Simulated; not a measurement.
# C2H8BCaO at 2 levels of theory: results, times and hardware

C2H8BCaO has 13 atoms, and is taken here with a charge of +1 and with spin multiplicity 1. A run at the r²SCAN-D4/def2-SVP level (120 basis functions) needed 2.4 s, on 2 threads of an Arm Neoverse V2.

Neighbour distances include: Ca–O 2.10 Å, Ca–C 2.69 Å, Ca–B 2.80 Å, C–O 1.43 Å. Single points, computed with an electronic-structure code. Hardware for each run: 2 threads of an Arm Neoverse V2.

| Method | Basis | Energy (hartree) | Wall time | Notes |
| --- | --- | --- | --- | --- |
| r²SCAN-D4 | def2-SVP (120 functions) | −858.12098 | 2.4 s | no search from other starts |
| HF | STO-3G (41 functions) | −847.53199 | 0.18 s |  |

No cost ratio is given, since the runs differ in settings.

The r²SCAN-D4/def2-SVP run was launched with `dft run input.yaml --threads 2 --pin off --max-ram 4350MiB --events-out events.jsonl --progress --plain --runs-dir runs`.

Times are wall-clock times, each measured once on a shared host, where other jobs can slow it. The program was a development build of December 2026, and later builds may differ in speed. Unless noted, its times include a search for a lower state from other starts. The results hold for the settings shown, and need not be converged.
